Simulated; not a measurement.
# How long does CCSD(T) take for GeAsH3?

GeAsH3 has 5 atoms, and is taken here as neutral and with spin multiplicity 1. A run at the CCSD(T)/cc-pVTZ level (128 basis functions) needed 48 s, on 1 thread of an AMD EPYC 7R13 (Zen 3). Every run below took under five minutes.

Neighbour distances: Ge–As 2.42 Å, Ge–H 1.54 Å. Single points, computed with an electronic-structure code.

| Method | Basis | Energy (hartree) | Correlation energy (hartree) | Wall time | Hardware | Notes |
| --- | --- | --- | --- | --- | --- | --- |
| PBE | cc-pVTZ (128 functions) | −4314.04855 | – | 89 s | 1 thread, AMD EPYC 7R13 (Zen 3) | unrestricted |
| r²SCAN | cc-pVTZ (128 functions) | −4314.69154 | – | 75 s | 1 thread, AMD EPYC 7R13 (Zen 3) | unrestricted |
| HF | cc-pVTZ (128 functions) | −4311.37603 | – | 18 s | 1 thread, AMD EPYC 7R13 (Zen 3) | unrestricted |
| B3LYP | cc-pVTZ (128 functions) | −4314.80404 | – | 53 s | 1 thread, AMD EPYC 7R13 (Zen 3) | unrestricted |
| PBE0 | cc-pVTZ (128 functions) | −4314.17388 | – | 53 s | 1 thread, AMD EPYC 7R13 (Zen 3) | unrestricted |
| RPA@PBE | cc-pVTZ (128 functions) | −4311.77181 | −0.44379 | 3.7 min | 1 thread, AMD EPYC 7R13 (Zen 3) | 28 frozen orbitals; unrestricted |
| SC-NEVPT2(12,6) | STO-3G (39 functions) | −4262.74924 | – | 11 s | 1 thread, Intel Xeon at 2.5 GHz | frozen core |
| CCSD(T) | cc-pVTZ (128 functions) | −4311.60834 | −0.28365 | 48 s | 1 thread, AMD EPYC 7R13 (Zen 3) | 28 frozen orbitals |
| BCCD(T) | cc-pVTZ (128 functions) | −4311.60834 | −0.28365 | 5.5 s | 1 × NVIDIA H100 + 2 threads, AMD EPYC 7R13 (Zen 3) | 28 frozen orbitals |

No ratio to PBE/cc-pVTZ is drawn for the higher levels, because of different hardware or settings or searches for a lower state. ⟨S²⟩ of the unrestricted determinant reaches 1.03, against 0.00 for a pure spin state.

The CCSD(T)/cc-pVTZ run was launched with `dft run in.yaml --threads 1 --pin off --events-out ev --progress --plain --max-ram 4096MiB --backend cpu`.

Each time is the wall time of a single run on a shared host, where other jobs can slow it. Other jobs may have used the GPU too. The times of the program are those of a development build of December 2026. Unless noted, its times include a search for a lower state from other starts. The results hold for the settings shown, and need not be converged.
